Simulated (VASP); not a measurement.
# Sr3BiAs: results and run times by method

The system is a crystal of composition Sr3BiAs. A run at the r²SCAN level (5 atoms, 4×4×4 k mesh) needed 2.9 min in VASP, with 1 MPI rank on an Intel Xeon.

Cell: 5 atoms, space group Pm-3m, edges of 5.880 Å, angles of 90°, 40.66 Å³ per atom. Single points, run with VASP 6.6.1. Settings: no spin polarisation.

| Method | Basis | k mesh | Gap (eV) | Pressure (GPa) | Wall time | Hardware |
| --- | --- | --- | --- | --- | --- | --- |
| PBE | PAW (As, Bi_d, Sr_sv), 520 eV | 5×5×5 | none | 0.0 | 79 s | 1 MPI rank, Intel Xeon Platinum 8488C (Sapphire Rapids) |
| PBEsol | PAW (As, Bi_d, Sr_sv), 500 eV | 6×6×6 | none | −1.2 | 90 s | 1 MPI rank, Intel Xeon |
| r²SCAN | PAW (As, Bi_d, Sr_sv), 550 eV | 4×4×4 | 0.18 | −0.3 | 2.9 min | 1 MPI rank, Intel Xeon |

No ratio to PBE is drawn for r²SCAN, since the runs differ in hardware and settings. The time of r²SCAN includes a first step with PBE, which took 55 s.

Each step of the r²SCAN run was launched with `mpirun -np 1 vasp_std > vasp.out`.

Each time is the wall time of a single run on a shared host, where other jobs can slow it. Gaps are read on the k mesh, which can miss the band edges. Results belong to these settings; their convergence is not shown here.
